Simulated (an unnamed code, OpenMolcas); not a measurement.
# What CCSD(T) cost for CH3BO2

CH3BO2 (SMILES BC(=O)O) has 7 atoms, and is taken here as neutral and with spin multiplicity 1. A run at the CCSD(T)/def2-TZVPP level (166 basis functions) needed 30 s in the unnamed code, on 2 threads of an Arm Neoverse V1.

Neighbour distances: C–O 1.21 to 1.33 Å, B–C 1.56 Å, O–H 0.97 Å, B–H 1.19 Å. Single points, run with the unnamed code. Each one ran with 2 threads of an Arm Neoverse V1.

| Method | Basis | Energy (hartree) | Correlation energy (hartree) | HOMO–LUMO gap (eV) | Dipole (D) | Wall time | Notes |
| --- | --- | --- | --- | --- | --- | --- | --- |
| LDA | def2-TZVPP (166 functions) | −213.55992 | – | 3.73 | – | 0.85 s |  |
| revPBE-D4 | def2-TZVPP (166 functions) | −215.23152 | – | 3.89 | – | 1.4 s |  |
| B97M-V | def2-TZVPP (166 functions) | −215.24499 | – | 4.46 | – | 6.0 s |  |
| r²SCAN-D4 | def2-TZVPP (166 functions) | −215.16784 | – | 4.46 | 1.49 | 3.2 s | also forces |
| BHLYP-D4 | def2-TZVPP (166 functions) | −215.17372 | – | 8.79 | – | 1.9 s |  |
| HSE06-D4 | def2-TZVPP (166 functions) | −215.02799 | – | 5.49 | – | 1.9 s |  |
| PBE0-D4 | def2-TZVPP (166 functions) | −215.03876 | – | 6.28 | – | 1.8 s |  |
| PBE-QIDH | def2-TZVPP (166 functions) | −215.00151 | – | – | – | 3.2 s | 4 frozen orbitals |
| MP2 | def2-QZVPP (318 functions) | −214.88618 | −0.77227 | – | – | 11 s | 4 frozen orbitals |
| RPA@PBE | def2-TZVPP (166 functions) | −215.19383 | −1.14325 | – | – | 3.5 s | 4 frozen orbitals |
| CCSD(T) | def2-TZVPP (166 functions) | −214.86908 | −0.76493 | – | – | 30 s | 4 frozen orbitals |

On like hardware and at like settings, PBE-QIDH/def2-TZVPP took about 2.4 times as long as revPBE-D4/def2-TZVPP, RPA@PBE/def2-TZVPP about 2.6 times and CCSD(T)/def2-TZVPP about 22 times. No ratio to revPBE-D4/def2-TZVPP is drawn for r²SCAN-D4/def2-TZVPP or MP2/def2-QZVPP, since the runs differ in settings.

Another geometry was used too. Neighbour distances: C–O 1.21 to 1.34 Å, B–C 1.58 Å, O–H 0.97 Å, B–H 1.16 Å. Single points, run with OpenMolcas 26.06. Each one ran with 1 thread of an Arm Neoverse V2.

| Method | Basis | Energy (hartree) | Correlation energy (hartree) | HOMO–LUMO gap (eV) | Dipole (D) | Notes |
| --- | --- | --- | --- | --- | --- | --- |
| PBE | 6-311+G** (106 functions) | −215.00696 | – | 3.52 | 1.39 | also forces |
| r²SCAN | def2-SVPD (110 functions) | −214.92364 | – | 4.18 | 1.54 | also forces |
| HF | def2-SVP (71 functions) | −213.84568 | – | 13.73 | 1.80 | also forces |
| PBE0 | def2-SVP (71 functions) | −214.78088 | – | 5.91 | 1.47 | also forces |
| CCSD(T) | 3-21G (42 functions) | −213.20706 | −0.40346 | – | – | 4 frozen orbitals |

The CCSD(T)/def2-TZVPP run was launched with `dft run in.yaml --threads 2 --pin off --events-out ev --progress --plain --max-ram 4352MiB`.

Times are wall-clock times, each measured once on a host shared with other jobs, which makes it rough. The times of the unnamed code are those of a development build of December 2026. Unless noted, its times include a search for a lower state from other starts. Results belong to these settings; their convergence is not shown here.
